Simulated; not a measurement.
# C3H4F2O: results and run times by method

C3H4F2O (SMILES O=C(F)CCF) has 10 atoms, and is taken here as neutral and with spin multiplicity 3, which need not be its ground state. A run at the PBE0/def2-SVPD level (161 basis functions) needed 8.1 s, on 2 threads of an Intel Xeon at 2.7 GHz. Every run below took under ten seconds.

Neighbour distances: C–F 1.34 to 1.37 Å, C–O 1.18 Å, C–C 1.49 to 1.51 Å, C–H 1.10 Å. Single point, computed with an electronic-structure code. Settings: def2-SVPD (161 functions); unrestricted. PBE0 took 8.1 s on 2 threads of an Intel Xeon at 2.7 GHz. Result: energy −390.76979 hartree.

Another geometry was used too. Neighbour distances: C–F 1.36 to 1.37 Å, C–O 1.18 Å, C–C 1.49 to 1.52 Å, C–H 1.09 Å. Single point, run with an electronic-structure code. Settings: def2-SVP (104 functions); unrestricted; no search from other starts. r²SCAN-D4 took 3.3 s on 2 threads of an Intel Xeon at 2.7 GHz. Result: energy −390.95112 hartree.

The PBE0/def2-SVPD run was launched with `dft run input.yaml --threads 2 --pin off --max-ram 4350MiB --events-out events.jsonl --progress --plain --runs-dir runs`.

Each time is the wall time of a single run on a host shared with other jobs, which makes it rough. The program was a development build of December 2026, and later builds may differ in speed. Unless noted, its times include a search for a lower state from other starts. Results belong to these settings; their convergence is not shown here.
